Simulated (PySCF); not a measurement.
How long does MP2 take for CH3F2?

CH3F2 has 6 atoms, and is taken here as neutral and with spin multiplicity 2. A run at the MP2/def2-QZVPP level (261 basis functions) took 99 s in PySCF, on 1 thread of an Intel Xeon at 2.3 GHz. Every run below took under five minutes.

Neighbour distances: C–F 1.35 Å, C–H 1.09 Å. No bond of normal length joins CH2F2 and H, which come within 2.88 Å. The geometry comes from a search for a transition state. Single points, computed with PySCF 2.14.0. Settings: unrestricted; density fitting. Each one ran with 1 thread of an Intel Xeon at 2.3 GHz.

Method     Basis                       Energy (hartree)  Correlation energy (hartree)  Dipole (D)  Wall time  Notes
PBE-D4     def2-TZVPP (135 functions)  −239.35328        –                             1.72        12 s
SVWN5      def2-TZVPP (135 functions)  −237.94196        –                             1.78        7.8 s
r²SCAN-D4  def2-TZVPP (135 functions)  −239.48632        –                             1.79        23 s
B3LYP-D4   def2-TZVPP (135 functions)  −239.60109        –                             1.87        11 s
PBE0-D4    def2-TZVPP (135 functions)  −239.35761        –                             1.86        92 s
ωB97M-V    def2-TZVPP (135 functions)  −239.51718        –                             1.86        44 s
B2PLYP     def2-TZVPP (135 functions)  −239.45051        –                             –           94 s       3 frozen orbitals
MP2        def2-QZVPP (261 functions)  −239.24836        −0.72919                      –           99 s       3 frozen orbitals
CCSD(T)    def2-SVP (57 functions)     −238.74393        −0.53431                      –           21 s       3 frozen orbitals

On like hardware and at like settings, r²SCAN-D4/def2-TZVPP took about 1.8 times as long as PBE-D4/def2-TZVPP, ωB97M-V/def2-TZVPP about 3.6 times and B2PLYP/def2-TZVPP about 7.6 times. No ratio to PBE-D4/def2-TZVPP is drawn for MP2/def2-QZVPP or CCSD(T)/def2-SVP, since the runs differ in settings.

The MP2/def2-QZVPP run was launched with:
    python input.py

Times are wall-clock times, each measured once on a shared host, where other jobs can slow it. Results belong to these settings; their convergence is not shown here.
